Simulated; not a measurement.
# How long does CCSD(T) take for BSiH2Br?

BSiH2Br has 5 atoms, and is taken here as neutral and with spin multiplicity 1. A run at the CCSD(T)/def2-TZVPP level (149 basis functions) needed 30 s, on 2 threads of an Arm Neoverse V1. Every run below took under a minute.

Neighbour distances include: Si–Br 2.68 Å, B–Br 1.99 Å, B–Si 1.94 Å, Si–H 1.53 Å. Single points, run with an electronic-structure code. Settings: def2-TZVPP (149 functions). Each one ran with 2 threads of an Arm Neoverse V1.

| Method | Energy (hartree) | Correlation energy (hartree) | HOMO–LUMO gap (eV) | Wall time | Notes |
| --- | --- | --- | --- | --- | --- |
| PBE-D4 | −2889.09094 | – | – | 1.9 s |  |
| r²SCAN-D4 | −2889.60257 | – | – | 4.3 s |  |
| B3LYP-D4 | −2889.72436 | – | – | 2.7 s |  |
| PBE0-D4 | −2889.21007 | – | 4.81 | 2.6 s |  |
| ωB97M-V | −2889.48493 | – | – | 10 s |  |
| CCSD(T) | −2887.69330 | −0.53484 | – | 30 s | 15 frozen orbitals |

With matching settings and hardware, r²SCAN-D4 took about 2.2 times as long as PBE-D4, ωB97M-V about 5.2 times and CCSD(T) about 15 times.

The CCSD(T) run was launched with `dft run in.yaml --threads 2 --pin off --events-out ev --progress --plain --max-ram 4352MiB`.

Times are wall-clock times, each measured once on a host shared with other jobs, which makes it rough. The program was a development build of December 2026, and later builds may differ in speed. Unless noted, its times include a search for a lower state from other starts. Results belong to these settings; their convergence is not shown here.
